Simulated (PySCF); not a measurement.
Timings for C3H3BO3S: PBE, PBE0 and more

C3H3BO3S (SMILES O=CC(=C=S)B(O)O) has 11 atoms, and is taken here as neutral and with spin multiplicity 1. An NMR calculation at the PBE0/pcSseg-1 level (158 basis functions) needed 17 s in PySCF, on 1 thread of an Arm Neoverse V1. Every run below took under a minute.

Neighbour distances include: C–S 1.54 Å, C–O 1.22 Å, B–O 1.35 to 1.36 Å, C–C 1.32 to 1.47 Å. NMR calculations, computed with PySCF 2.14.0 (with in-house routines). Settings: pcSseg-1 (158 functions); density fitting. Hardware for each run: 1 thread of an Arm Neoverse V1.

Method   Mean C shielding (ppm)  Mean H shielding (ppm)  HOMO–LUMO gap (eV)  Wall time
B97-D    12.1                    23.89                   2.94                26 s
PBE      8.2                     23.61                   2.91                27 s
LC-ωPBE  5.4                     23.72                   9.31                32 s
PBE0     7.9                     23.69                   4.74                17 s
ωB97X-D  5.9                     23.82                   8.17                23 s

On like hardware and at like settings, PBE0 took about 0.63 times as long as PBE. A ratio under one can come from fewer iterations or a quieter host.

Each time is the wall time of a single run on a shared host, where other jobs can slow it. Results belong to these settings; their convergence is not shown here.
